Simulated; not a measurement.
# What PBE and RPA@PBE cost for Pt4Sn

Pt4Sn has 5 atoms, and is taken here with a charge of −1 and with spin multiplicity 2. A run at the RPA@PBE/def2-TZVPD level (228 basis functions) finished in 28 s, on 4 threads of an Arm Neoverse V2, building on an earlier run. Every run below took under a minute.

Neighbour distances: Pt–Pt 2.53 to 2.68 Å, Pt–Sn 2.62 to 3.00 Å. Single points, computed with an electronic-structure code. Settings: def2-TZVPD (228 functions); unrestricted; no search from other starts; core potential; started from an earlier run. Each run used 4 threads of an Arm Neoverse V2.

| Method | Energy (hartree) | Correlation energy (hartree) | Wall time | Notes |
| --- | --- | --- | --- | --- |
| PBE-D4 | −692.14476 | – | 14 s | also forces |
| B97M-V | −691.83612 | – | 44 s |  |
| r²SCAN-D4 | −692.22228 | – | 29 s |  |
| PBE0-D4 | −691.88292 | – | 30 s |  |
| r²SCANh-D4 | −692.08976 | – | 41 s |  |
| PBE-QIDH | −690.95511 | – | 51 s | 4 frozen orbitals |
| MP2 | −689.36581 | −2.25356 | 38 s | 4 frozen orbitals |
| RPA@PBE | −689.78976 | −2.82549 | 28 s | 4 frozen orbitals |

No ratio to PBE-D4 is drawn for the higher levels, since the runs differ in settings. ⟨S²⟩ of the unrestricted determinant reaches 2.18, against 0.75 for a pure spin state.

The RPA@PBE run was launched with `dft run in.yaml --threads 4 --pin off --events-out ev --progress --plain --max-ram 4787MiB`.

Times are wall-clock times, each measured once on a host shared with other jobs, which makes it rough. The times of the program are those of a development build of December 2026. The results hold for the settings shown, and need not be converged.
